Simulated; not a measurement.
# The cost of calculations on MgSi23O48

The system is a supercell of composition MgSi23O48 with a charge of −2 per cell. A run at the HSE06 level (72 atoms, 1×1×1 k mesh) finished in 44 s, on 8 threads of an Arm Neoverse V2, building on an earlier run. Every run below took under a minute.

Cell: 72 atoms, edges of 10.042, 10.042 and 11.019 Å, angles of 90°, 90° and 120°, 13.36 Å³ per atom. Single points with forces, run with an electronic-structure code. Settings: a 1×1×1 k mesh; no spin polarisation. Hardware for each run: 8 threads of an Arm Neoverse V2.
- PBE (plane waves to 420 eV with PAW (an earlier set); started from an earlier run): 2.7 s; gap 4.33 eV, largest force 0.024 eV/Å
- r²SCAN (plane waves to 500 eV with PAW (an earlier set)): 7.5 s; gap 4.91 eV, largest force 0.460 eV/Å
- HSE06 (plane waves to 420 eV with PAW (an earlier set); started from an earlier run; also populations and analysis of states): 44 s; gap 6.06 eV, largest force 0.616 eV/Å

No ratio to PBE is drawn for r²SCAN or HSE06, since the runs differ in settings. The gap is 1.73 eV wider with HSE06 than with PBE.

Another structure of this composition, at the start: 72 atoms, edges of 9.902, 9.902 and 10.886 Å, angles of 90°, 90° and 120°, 12.84 Å³ per atom. Relaxation of the atoms, run with an electronic-structure code. Further output: populations and analysis of states. Settings: plane waves to 420 eV with PAW; a 1×1×1 shifted k mesh; no spin polarisation; symmetry off. HSE06 took 23 s on one NVIDIA GB200 GPU and 8 threads of an Arm Neoverse V2. Result: gap 7.13 eV.

The HSE06 (single point) run was launched with `dft run input.yaml --threads 8 --pin off --max-ram 18841MiB --backend cpu --events-out ev --progress --plain --runs-dir out`.

Each time is the wall time of a single run on a host shared with other jobs, which makes it rough. Other jobs may have used the GPU too. The program was a development build of December 2026, and later builds may differ in speed. Gaps lie between the cell's highest filled and lowest empty level on the k mesh. The 1×1×1 mesh is coarse, and a denser one would cost more. The results hold for the settings shown, and need not be converged.
